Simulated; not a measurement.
# The cost of calculations on CH2P

CH2P has 4 atoms, and is taken here with a charge of +1 and with spin multiplicity 3, which need not be its ground state. A run at the CCSD(T)/def2-TZVPP level (101 basis functions) needed 27 s, on 1 thread of an Intel Xeon at 2.5 GHz (Skylake/Cascade Lake). Every run below took under a minute.

Neighbour distances: C–P 1.77 Å, C–H 1.10 Å. Single points, run with an electronic-structure code. Settings: unrestricted. Each run used 1 thread of an Intel Xeon at 2.5 GHz (Skylake/Cascade Lake).

| Method | Basis | Energy (hartree) | Correlation energy (hartree) | Wall time | Notes |
| --- | --- | --- | --- | --- | --- |
| PBE0 | def2-TZVPD (98 functions) | −380.06657 | – | 7.2 s | also forces |
| CCSD(T) | def2-TZVPP (101 functions) | −379.69856 | −0.27468 | 27 s | 6 frozen orbitals |

No ratio is drawn from the two times, since the runs differ in settings.

The CCSD(T)/def2-TZVPP run was launched with `dft run input.yaml --threads 1 --pin off --max-ram 2610MiB --events-out events.jsonl --progress --plain --runs-dir runs`.

Times are wall-clock times, each measured once on a host shared with other jobs, which makes it rough. The times of the program are those of a development build of December 2026. Unless noted, its times include a search for a lower state from other starts. The results hold for the settings shown, and need not be converged.
